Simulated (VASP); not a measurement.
# What PBE and r²SCAN cost for Pt4Au

The system is a slab of composition Pt4Au. A run at the r²SCAN level (5 atoms, 12×12×1 k mesh) needed 18 min in VASP, with 1 MPI rank on an AMD EPYC (Zen 5).

Cell: 5 atoms, edges of 2.807, 2.807 and 25.876 Å, angles of 90°, 90° and 120°. Single point with forces and stress, computed with VASP 6.6.1. Settings: plane waves to 520 eV with PAW (Au, Pt); a 12×12×1 k mesh; no spin polarisation. PBE took 3.4 min with 1 MPI rank on an Intel Xeon 6975P-C (Granite Rapids). Result: no gap, largest force 0.073 eV/Å.

Another structure of this composition: 5 atoms, edges of 2.786, 2.786 and 25.825 Å, angles of 90°, 90° and 120°. Single point with forces, stress and fields on a grid, run with VASP 6.6.1. Settings: plane waves to 520 eV with PAW (Au, Pt); a 12×12×1 k mesh; no spin polarisation. r²SCAN took 18 min with 1 MPI rank on an AMD EPYC (Zen 5). Result: no gap, largest force 0.122 eV/Å.

The time of r²SCAN includes a first step with PBE, which took 3.6 min.

Each step of the r²SCAN run was launched with `mpirun -np 1 vasp_std > vasp.out`.

Times are wall-clock times, each measured once on a shared host, where other jobs can slow it. The results hold for the settings shown, and need not be converged.
